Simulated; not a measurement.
# How long does CCSDT(Q) take for TaNH3?

TaNH3 has 5 atoms, and is taken here with a charge of +1 and with spin multiplicity 7, which need not be its ground state. A run at the CCSDT(Q)/def2-SVP level (61 basis functions) finished in 27 s, on one NVIDIA H100 GPU and 2 threads of an AMD EPYC 7R13 (Zen 3).

Neighbour distances: Ta–N 2.24 Å, N–H 1.02 Å. Single points, run with an electronic-structure code. Settings: def2-SVP (61 functions); unrestricted; core potential.

| Method | Energy (hartree) | Correlation energy (hartree) | Wall time | Hardware | Notes |
| --- | --- | --- | --- | --- | --- |
| PBE | −112.82722 | – | 7.5 s | 1 thread, AMD EPYC 7R13 (Zen 3) |  |
| r²SCAN | −112.88027 | – | 18 s | 1 thread, AMD EPYC 7R13 (Zen 3) |  |
| HF | −112.01423 | – | 1.9 s | 1 thread, AMD EPYC 7R13 (Zen 3) |  |
| B3LYP | −112.88317 | – | 2.6 s | 1 thread, AMD EPYC 7R13 (Zen 3) |  |
| PBE0 | −112.80042 | – | 2.3 s | 1 thread, AMD EPYC 7R13 (Zen 3) |  |
| ωB97M-V | −112.74128 | – | 24 s | 1 thread, AMD EPYC 7R13 (Zen 3) |  |
| B2PLYP | −112.61025 | – | 3.5 s | 1 thread, AMD EPYC 7R13 (Zen 3) | 5 frozen orbitals |
| RPA@PBE | −112.37204 | −0.37750 | 11 s | 1 thread, AMD EPYC 7R13 (Zen 3) | 5 frozen orbitals |
| CCSD(T) | −112.23527 | −0.22104 | 14 s | 1 thread, AMD EPYC 7R13 (Zen 3) | 5 frozen orbitals |
| CCSDT(Q) | −112.23607 | −0.22183 | 27 s | 1 × NVIDIA H100 + 2 threads, AMD EPYC 7R13 (Zen 3) | 5 frozen orbitals |

No ratio to PBE is drawn for the higher levels, because of different hardware or searches for a lower state. CCSDT(Q) lies 0.80 millihartree below CCSD(T). A busy host probably lengthened the run of CCSDT(Q).

The CCSDT(Q) run was launched with `dft run in.yaml --threads 2 --pin off --events-out ev --progress --plain --max-ram 24576MiB --backend cuda --devices 0, --max-vram 18GiB`.

Each time is the wall time of a single run on a host shared with other jobs, which makes it rough. Other jobs may have used the GPU too. The program was a development build of December 2026, and later builds may differ in speed. Unless noted, its times include a search for a lower state from other starts. The results hold for the settings shown, and need not be converged.
